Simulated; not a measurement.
# How long does r²SCAN take for C3H4CaLi?

C3H4CaLi (SMILES C[C]1[C]2[Li][CaH]12) has 9 atoms, and is taken here as neutral and with spin multiplicity 2. A run at the r²SCAN-D4/def2-SVP level (95 basis functions) took 4.2 s, on 2 threads of an Arm Neoverse V1. Every run below took under ten seconds.

Neighbour distances include: Ca–C 2.72 to 2.88 Å, Li–Ca 2.83 Å, C–C 1.22 to 1.47 Å, Li–C 1.99 Å. Single points, run with an electronic-structure code. Settings: unrestricted. Hardware for each run: 2 threads of an Arm Neoverse V1.
- r²SCAN-D4 (def2-SVP, 95 functions; no search from other starts): 4.2 s; energy −801.44943 hartree
- HF (STO-3G, 37 functions): 0.44 s; energy −791.73256 hartree

No ratio is drawn from the two times, since the runs differ in settings.

The r²SCAN-D4/def2-SVP run was launched with `dft run input.yaml --threads 2 --pin off --max-ram 4350MiB --events-out events.jsonl --progress --plain --runs-dir runs`.

Each time is the wall time of a single run on a shared host, where other jobs can slow it. The program was a development build of December 2026, and later builds may differ in speed. Unless noted, its times include a search for a lower state from other starts. Results belong to these settings; their convergence is not shown here.
